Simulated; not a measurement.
The cost of calculations on CFGaO2

CFGaO2 (SMILES O=[C](F)[Ga+][O-]) has 5 atoms, and is taken here as neutral and with spin multiplicity 1. A run at the CCSD(T)/def2-SVP level (88 basis functions) took 18 s, on 1 thread of an Intel Xeon at 2.5 GHz (Skylake/Cascade Lake). Every run below took under a minute.

Neighbour distances: Ga–O 1.64 Å, Ga–C 1.98 Å, C–F 1.35 Å, C–O 1.18 Å. Single points, computed with an electronic-structure code. Each one ran with 1 thread of an Intel Xeon at 2.5 GHz (Skylake/Cascade Lake).

Method   Basis                       Energy (hartree)  Correlation energy (hartree)  Wall time  Notes
MP2      def2-TZVPP (172 functions)  −2211.44870       −1.10309                      16 s       13 frozen orbitals
CCSD(T)  def2-SVP (88 functions)     −2210.65683       −0.92351                      18 s       13 frozen orbitals

No cost ratio is given, since the runs differ in settings.

Another geometry was used too. Neighbour distances: Ga–O 1.62 Å, Ga–C 2.11 Å, C–F 1.36 Å, C–O 1.17 Å. Single point, computed with an electronic-structure code. Settings: def2-SVP (88 functions); no search from other starts. r²SCAN-D4 took 6.9 s on 1 thread of an Intel Xeon at 2.5 GHz (Skylake/Cascade Lake). Result: energy −2212.60211 hartree, HOMO–LUMO gap 3.90 eV.

A busy host probably lengthened the run of r²SCAN-D4.

The CCSD(T)/def2-SVP run was launched with:
    dft run input.yaml --threads 1 --pin off --max-ram 2610MiB --events-out events.jsonl --progress --plain --runs-dir runs

Each time is the wall time of a single run on a shared host, where other jobs can slow it. The program was a development build of December 2026, and later builds may differ in speed. Unless noted, its times include a search for a lower state from other starts. Results belong to these settings; their convergence is not shown here.
